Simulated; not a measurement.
# How long does HSE06 take for BaSi17N24?

The system is a supercell of composition BaSi17N24. A run at the HSE06 level (42 atoms, 1×1×1 shifted k mesh) took 36 s, on 7 threads of an Arm Neoverse V2.

Starting cell: 42 atoms, edges of 7.625, 7.625 and 8.731 Å, angles of 90°, 90° and 120°, 10.47 Å³ per atom. Relaxation of the atoms, computed with an electronic-structure code. Further output: populations. Settings: plane waves to 420 eV with PAW; a 1×1×1 shifted k mesh; no spin polarisation; symmetry off. PBEsol took 38 s on 7 threads of an Arm Neoverse V2. Result: gap 3.87 eV.

Cell: 42 atoms, edges of 7.625, 7.625 and 8.731 Å, angles of 90°, 90° and 120°, 10.47 Å³ per atom. Its atoms' positions may differ from those above. Single point with forces, populations and analysis of states, computed with an electronic-structure code. Settings: plane waves to 420 eV with PAW; a 1×1×1 shifted k mesh; no spin polarisation; symmetry off. HSE06 took 36 s on 7 threads of an Arm Neoverse V2. Result: gap 5.44 eV, largest force 0.527 eV/Å.

The forces show that the atoms are well away from equilibrium.

The HSE06 run was launched with `dft run in.yaml --threads 7 --pin off --max-ram 13300MiB --runs-dir r --events-out ev --progress --plain`.

Each time is the wall time of a single run on a host shared with other jobs, which makes it rough. The program was a development build of December 2026, and later builds may differ in speed. Gaps lie between the cell's highest filled and lowest empty level on the k mesh. The 1×1×1 mesh is coarse, and a denser one would cost more. Results belong to these settings; their convergence is not shown here.
